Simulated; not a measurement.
# How long does CCSDT(Q) take for AlBHS?

AlBHS has 4 atoms, and is taken here as neutral and with spin multiplicity 2. A run at the CCSDT(Q)/cc-pVDZ level (55 basis functions) took 53 s, on 1 thread of an Intel Xeon at 2.6 GHz.

Neighbour distances: Al–S 2.32 Å, B–S 1.76 Å, Al–B 2.09 Å, B–H 1.18 Å. Single points, computed with an electronic-structure code. Hardware for each run: 1 thread of an Intel Xeon at 2.6 GHz.

| Method | Basis | Energy (hartree) | Correlation energy (hartree) | Dipole (D) | Wall time | Notes |
| --- | --- | --- | --- | --- | --- | --- |
| PBE | cc-pVDZ (55 functions) | −665.71033 | – | – | 2.3 s | unrestricted |
| B97M-V | cc-pVDZ (55 functions) | −665.91160 | – | – | 7.5 s | unrestricted |
| r²SCAN | cc-pVDZ (55 functions) | −665.98764 | – | 0.65 | 4.3 s | unrestricted; also forces |
| HF | cc-pVDZ (55 functions) | −664.71067 | – | – | 1.2 s | unrestricted |
| B3LYP | cc-pVDZ (55 functions) | −666.09613 | – | – | 2.3 s | unrestricted |
| BHLYP | cc-pVDZ (55 functions) | −666.04329 | – | – | 2.2 s | unrestricted |
| ωB97M-V | cc-pVDZ (55 functions) | −666.00835 | – | 0.82 | 10 s | unrestricted; also forces |
| B2PLYP | cc-pVDZ (55 functions) | −665.76768 | – | – | 2.7 s | 11 frozen orbitals; unrestricted |
| RPA@PBE | cc-pVDZ (55 functions) | −665.13744 | −0.45106 | – | 3.3 s | 11 frozen orbitals; unrestricted |
| SC-NEVPT2(9,9) | cc-pVDZ (55 functions) | −664.96274 | – | – | 9.0 s | frozen core; restricted open-shell |
| CCSD(T) | cc-pVDZ (55 functions) | −665.00584 | −0.29517 | – | 10 s | 11 frozen orbitals; unrestricted; also forces |
| CCSDT | STO-3G (24 functions) | −657.21482 | −0.13990 | – | 2.0 s | 11 frozen orbitals; restricted open-shell |
| CCSDT(Q) | cc-pVDZ (55 functions) | −665.00825 | −0.29758 | – | 53 s | 11 frozen orbitals; unrestricted |

No ratio to PBE/cc-pVDZ is drawn for the higher levels, because of different settings or searches for a lower state. CCSDT(Q)/cc-pVDZ lies 2.41 millihartree below CCSD(T)/cc-pVDZ.

The CCSDT(Q)/cc-pVDZ run was launched with `dft run in.yaml --threads 1 --pin off --events-out ev --progress --plain --max-ram 2393MiB`.

Times are wall-clock times, each measured once on a host shared with other jobs, which makes it rough. The program was a development build of December 2026, and later builds may differ in speed. Unless noted, its times include a search for a lower state from other starts. Results belong to these settings; their convergence is not shown here.
